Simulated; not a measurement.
# What PBE and PBE0 cost for InH2SCl3

InH2SCl3 has 7 atoms, and is taken here with a charge of −1 and with spin multiplicity 2. A run at the PBE0-D4/def2-TZVPD level (258 basis functions) took 20 s, on 4 threads of an Arm Neoverse V1.

Neighbour distances: In–Cl 2.35 to 2.36 Å, In–S 2.80 Å, S–H 1.36 Å. Single points, computed with an electronic-structure code. Settings: def2-TZVPD (258 functions); unrestricted; no search from other starts; core potential. Hardware for each run: 4 threads of an Arm Neoverse V1.

| Method | Energy (hartree) | Wall time | Notes |
| --- | --- | --- | --- |
| PBE-D4 | −1969.67250 | 6.5 s | started from an earlier run |
| PBE0-D4 | −1969.81022 | 20 s |  |
| ωB97M-V | −1970.24817 | 40 s | started from an earlier run |

No ratio to PBE-D4 is drawn for PBE0-D4 or ωB97M-V, because of different settings or a start from an earlier run. The highest filled level lies above zero in at least one run, where the extra charge is then held only by the finite basis.

The PBE0-D4 run was launched with `dft run in.yaml --threads 4 --pin off --events-out ev --progress --plain --max-ram 4787MiB`.

Each time is the wall time of a single run on a shared host, where other jobs can slow it. The times of the program are those of a development build of December 2026. Results belong to these settings; their convergence is not shown here.
